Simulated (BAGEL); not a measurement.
How long does B3LYP take for C4H4O?

C4H4O (SMILES O=CC1=CC1) has 9 atoms, and is taken here as neutral and with spin multiplicity 1. A run at the B3LYP/6-31G* level (78 basis functions) finished in 8.7 s in BAGEL, on 1 thread of an Arm Neoverse V1. Every run below took under ten seconds.

Neighbour distances: C–O 1.21 Å, C–C 1.31 to 1.51 Å, C–H 1.06 to 1.11 Å. Single points, computed with BAGEL 1.2.2. Settings: 6-31G* (78 functions); density fitting with qzvpp-jkfit. Hardware for each run: 1 thread of an Arm Neoverse V1.

Method  Energy (hartree)  HOMO–LUMO gap (eV)  Dipole (D)  Wall time
HF      −228.54665        12.20               3.69        1.3 s
B3LYP   −229.93618        4.98                3.20        8.7 s
PBE0    −229.67106        5.45                3.23        8.7 s

No ratio to HF is drawn for B3LYP or PBE0, because of a very short run.

The B3LYP run was launched with:
    BAGEL_NUM_THREADS=1 BAGEL job.json > job.out

Times are wall-clock times, each measured once on a shared host, where other jobs can slow it. Results belong to these settings; their convergence is not shown here.
